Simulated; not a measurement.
# Timings for Cd7: PBE, RPA@PBE and more

Cd7 has 7 atoms, and is taken here with a charge of +1 and with spin multiplicity 2. A run at the RPA@PBE/def2-TZVP level (280 basis functions) needed 55 s, on 4 threads of an Arm Neoverse V2, building on an earlier run. Every run below took under a minute.

Neighbour distances: Cd–Cd 3.07 to 3.52 Å. Single points, computed with an electronic-structure code. Settings: def2-TZVP (280 functions); unrestricted; no search from other starts; core potential; started from an earlier run. Each one ran with 4 threads of an Arm Neoverse V2.

| Method | Energy (hartree) | Correlation energy (hartree) | Wall time | Notes |
| --- | --- | --- | --- | --- |
| LDA | −1172.28616 | – | 6.0 s |  |
| PBE | −1174.34363 | – | 14 s | also forces |
| r²SCAN | −1174.68968 | – | 41 s |  |
| B3LYP | −1174.70721 | – | 26 s |  |
| LC-ωPBE | −1174.31540 | – | 35 s |  |
| PBE0 | −1174.24509 | – | 29 s |  |
| MP2 | −1171.49106 | −3.53596 | 57 s | no frozen orbitals |
| RPA@PBE | −1172.37383 | −4.54333 | 55 s | no frozen orbitals |

No ratio to PBE is drawn for the higher levels, since the runs differ in settings. ⟨S²⟩ of the unrestricted determinant reaches 0.99, against 0.75 for a pure spin state.

The RPA@PBE run was launched with `dft run in.yaml --threads 4 --pin off --events-out ev --progress --plain --max-ram 4787MiB`.

Times are wall-clock times, each measured once on a host shared with other jobs, which makes it rough. The program was a development build of December 2026, and later builds may differ in speed. The results hold for the settings shown, and need not be converged.
